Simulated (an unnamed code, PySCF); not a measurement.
# How long does MP2 take for C5H5B?

C5H5B (SMILES C#CBC#CC) has 11 atoms, and is taken here as neutral and with spin multiplicity 1. A run at the MP2/def2-TZVPP level (256 basis functions) finished in 6.6 s in the unnamed code, on 2 threads of an Intel Xeon at 2.7 GHz.

Neighbour distances: C–C 1.22 to 1.45 Å, B–C 1.51 to 1.52 Å, C–H 1.08 to 1.10 Å, B–H 1.21 Å. NMR calculations, computed with PySCF 2.14.0 (with in-house routines). Settings: pcSseg-2 (286 functions); density fitting.

| Method | Mean C shielding (ppm) | Mean H shielding (ppm) | HOMO–LUMO gap (eV) |
| --- | --- | --- | --- |
| B97-D | 85.7 | 28.01 | 3.33 |
| PBE | 80.3 | 27.72 | 3.20 |
| B3LYP | 83.3 | 28.04 | 4.85 |
| PBE0 | 87.1 | 27.88 | 5.24 |

Neighbour distances: C–C 1.22 to 1.45 Å, B–C 1.51 to 1.52 Å, C–H 1.08 to 1.10 Å, B–H 1.21 Å. Single points, computed with the unnamed code. Each run used 2 threads of an Intel Xeon at 2.7 GHz.

| Method | Basis | Energy (hartree) | Correlation energy (hartree) | Wall time | Notes |
| --- | --- | --- | --- | --- | --- |
| MP2 | def2-TZVPP (256 functions) | −217.77093 | −0.86047 | 6.6 s | 6 frozen orbitals |
| CCSD(T) | def2-SVP (109 functions) | −217.45824 | −0.78913 | 9.0 s | 6 frozen orbitals |

No cost ratio is given, since the runs differ in settings.

Another geometry was used too. Neighbour distances: C–C 1.21 to 1.44 Å, B–C 1.50 to 1.51 Å, C–H 1.05 to 1.09 Å, B–H 1.17 Å. Single point, computed with the unnamed code. Settings: def2-SVP (109 functions); no search from other starts. r²SCAN-D4 took 1.4 s on 2 threads of an Intel Xeon at 2.7 GHz. Result: energy −217.96472 hartree.

The MP2/def2-TZVPP run was launched with `dft run input.yaml --threads 2 --pin off --max-ram 4350MiB --events-out events.jsonl --progress --plain --runs-dir runs`.

Times are wall-clock times, each measured once on a shared host, where other jobs can slow it. The times of the unnamed code are those of a development build of December 2026. Unless noted, its times include a search for a lower state from other starts. Results belong to these settings; their convergence is not shown here.
